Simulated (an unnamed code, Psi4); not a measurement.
How long does MP2 take for C3H6O3?

C3H6O3 (SMILES C1OCOCO1) has 12 atoms, and is taken here as neutral and with spin multiplicity 3, which need not be its ground state. A run at the MP2/def2-SVP level (114 basis functions) needed 25 s in Psi4, on 1 thread of an AMD EPYC 7B13 (Zen 3).

Neighbour distances: C–O 1.40 Å, C–H 1.09 to 1.11 Å. Single points, run with Psi4 1.11. Settings: def2-SVP (114 functions); unrestricted.

Method      Energy (hartree)  Correlation energy (hartree)  Dipole (D)  Wall time  Hardware                                              Notes
PBE         −342.64419        –                             1.48        86 s       1 thread, AMD EPYC 7B13 (Zen 3)
revPBE      −342.92194        –                             1.64        2.3 min    1 thread, Intel Xeon Platinum 8259CL (Cascade Lake)
r²SCAN      −342.83378        –                             2.38        4.9 min    1 thread, Intel Xeon Platinum 8259CL (Cascade Lake)
HF          −340.96900        –                             1.85        20 s       1 thread, AMD EPYC 7B13 (Zen 3)                       also forces
B3LYP       −343.00612        –                             1.79        64 s       1 thread, Intel Xeon 6975P-C (Granite Rapids)         also forces
HSE06       −342.66009        –                             2.11        1.9 min    1 thread, Intel Xeon Platinum 8559C (Emerald Rapids)
PBE0        −342.63024        –                             2.21        71 s       1 thread, Intel Xeon 6975P-C (Granite Rapids)         also forces
DSD-PBEP86  −342.27652        –                             –           4.0 min    1 thread, Intel Xeon Platinum 8259CL (Cascade Lake)   6 frozen orbitals; density fitting for correlation
MP2         −341.97308        −1.00408                      –           25 s       1 thread, AMD EPYC 7B13 (Zen 3)                       6 frozen orbitals

At the same numerical settings on the same kind of machine, r²SCAN took about 2.2 times as long as revPBE. No ratio to revPBE is drawn for the other higher levels, since the runs differ in hardware or settings.

The geometry is the same as above. Single points, computed with the unnamed code. Settings: unrestricted. Each one ran with 1 thread of an Arm Neoverse V1.

Method  Basis                     Energy (hartree)  Correlation energy (hartree)  Notes
SVWN5   def2-SVP (114 functions)  −340.36396        –
HF      def2-SVP (114 functions)  −341.05734        –
B3LYP   6-31G* (102 functions)    −343.23687        –
MP2     def2-SVP (114 functions)  −341.97872        −0.92138                      6 frozen orbitals

No ratio to SVWN5/def2-SVP is drawn for B3LYP/6-31G* or MP2/def2-SVP, because of different settings or searches for a lower state.

The MP2/def2-SVP (Psi4) run was launched with:
    psi4 -i c3h6o3.inp -o c3h6o3.out -n 1

Times are wall-clock times, each measured once on a shared host, where other jobs can slow it. The unnamed code was a development build of December 2026. The results hold for the settings shown, and need not be converged.
